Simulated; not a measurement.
# The cost of calculations on C2H5GeNO

C2H5GeNO (SMILES C=[N][GeH]1[CH2][O]1) has 10 atoms, and is taken here as neutral and with spin multiplicity 1. A run at the CCSD(T)/def2-TZVPP level (242 basis functions) needed 1.8 min, on 4 threads of an Intel Xeon Platinum 8488C (Sapphire Rapids). Every run below took under five minutes.

Neighbour distances include: Ge–O 1.83 Å, Ge–N 1.84 Å, Ge–C 1.90 Å, C–O 1.43 Å. Single points, computed with an electronic-structure code. Each run used 4 threads of an Intel Xeon Platinum 8488C (Sapphire Rapids).

| Method | Basis | Energy (hartree) | Correlation energy (hartree) | HOMO–LUMO gap (eV) | Dipole (D) | Wall time | Notes |
| --- | --- | --- | --- | --- | --- | --- | --- |
| PBE-D4 | def2-TZVPP (242 functions) | −2285.66880 | – | 3.72 | 0.84 | 1.6 s | also forces |
| r²SCAN-D4 | def2-TZVPP (242 functions) | −2286.09934 | – | 4.16 | 0.87 | 2.6 s | also forces |
| PBE0-D4 | def2-TZVPP (242 functions) | −2285.72301 | – | 5.93 | – | 2.0 s |  |
| ωB97M-V | def2-TZVPP (242 functions) | −2286.02585 | – | 10.22 | 0.99 | 6.5 s | also forces |
| ωB97X-V | def2-TZVPP (242 functions) | −2285.96178 | – | 10.43 | – | 4.8 s |  |
| B2PLYP | def2-TZVPP (242 functions) | −2285.69174 | – | – | – | 4.0 s | 13 frozen orbitals |
| MP2 | def2-QZVPP (467 functions) | −2284.72378 | −1.33472 | – | – | 18 s | 13 frozen orbitals |
| CCSD(T) | def2-TZVPP (242 functions) | −2284.41966 | −1.08246 | – | – | 1.8 min | 13 frozen orbitals |

On like hardware and at like settings, r²SCAN-D4/def2-TZVPP took about 1.6 times as long as PBE-D4/def2-TZVPP, and ωB97M-V/def2-TZVPP about 3.9 times. No ratio to PBE-D4/def2-TZVPP is drawn for the other higher levels, since the runs differ in settings.

The CCSD(T)/def2-TZVPP run was launched with `dft run in.yaml --threads 4 --pin off --events-out ev --progress --plain --max-ram 10444MiB`.

Times are wall-clock times, each measured once on a shared host, where other jobs can slow it. The times of the program are those of a development build of December 2026. Unless noted, its times include a search for a lower state from other starts. Results belong to these settings; their convergence is not shown here.
